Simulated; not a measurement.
# What LDA and r²SCAN cost for Ti15N16

The system is a supercell of composition Ti15N16. A run at the r²SCAN level (31 atoms, 3×3×3 k mesh) finished in 10 s, on 8 threads of an AMD EPYC 9R45 (Zen 5). Every run below took under a minute.

Cell: 31 atoms, edges of 7.355 Å, angles of 109.5°, 9.88 Å³ per atom. Single points with forces, computed with an electronic-structure code. Settings: a 3×3×3 k mesh; no spin polarisation. Each one ran with 8 threads of an AMD EPYC 9R45 (Zen 5).
- LDA (plane waves to 420 eV with PAW (an earlier set)): 6.6 s; no gap, largest force 0.221 eV/Å
- PBEsol (plane waves to 420 eV with PAW (an earlier set)): 5.1 s; no gap, largest force 0.089 eV/Å
- r²SCAN (plane waves to 500 eV with PAW (an earlier set)): 10 s; no gap, largest force 0.182 eV/Å

No ratio to LDA is drawn for r²SCAN, since the runs differ in settings.

The r²SCAN run was launched with `dft run input.yaml --threads 8 --pin off --max-ram 18841MiB --backend cpu --events-out ev --progress --plain --runs-dir out`.

Times are wall-clock times, each measured once on a host shared with other jobs, which makes it rough. The times of the program are those of a development build of December 2026. Results belong to these settings; their convergence is not shown here.
